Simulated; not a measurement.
# How long does MP2 take for Al3O3?

Al3O3 has 6 atoms, and is taken here with a charge of +1 and with spin multiplicity 1. A run at the MP2/def2-TZVP level (204 basis functions) finished in 5.5 s, on 4 threads of an Arm Neoverse V1, building on an earlier run. Every run below took under ten seconds.

Neighbour distances: Al–Al 3.00 Å, Al–O 1.72 Å. Single points, run with an electronic-structure code. Settings: no search from other starts. Hardware for each run: 4 threads of an Arm Neoverse V1.

| Method | Basis | Energy (hartree) | Correlation energy (hartree) | HOMO–LUMO gap (eV) | Wall time | Notes |
| --- | --- | --- | --- | --- | --- | --- |
| LDA | def2-TZVP (204 functions) | −948.34895 | – | 1.25 | 1.2 s | started from an earlier run |
| BLYP-D4 | def2-TZVP (204 functions) | −953.08606 | – | 1.24 | 2.3 s | started from an earlier run |
| r²SCAN-D4 | def2-TZVP (204 functions) | −952.86957 | – | 1.27 | 4.0 s | started from an earlier run |
| HF | STO-3G (42 functions) | −938.55172 | – | 7.26 | 0.15 s |  |
| B3LYP-D4 | def2-TZVP (204 functions) | −953.12198 | – | 2.02 | 3.0 s | started from an earlier run |
| PBE0-D4 | def2-TZVP (204 functions) | −952.46288 | – | 2.21 | 3.3 s | started from an earlier run |
| ωB97M-V | 6-31G (66 functions) | −952.63431 | – | – | 6.0 s | also forces |
| MP2 | def2-TZVP (204 functions) | −951.33379 | −0.93416 | – | 5.5 s | 18 frozen orbitals; started from an earlier run |

No ratio to LDA/def2-TZVP is drawn for the higher levels, because of different settings or a start from an earlier run.

The MP2/def2-TZVP run was launched with `dft run in.yaml --threads 4 --pin off --events-out ev --progress --plain --max-ram 4787MiB`.

Times are wall-clock times, each measured once on a host shared with other jobs, which makes it rough. The times of the program are those of a development build of December 2026. The results hold for the settings shown, and need not be converged.
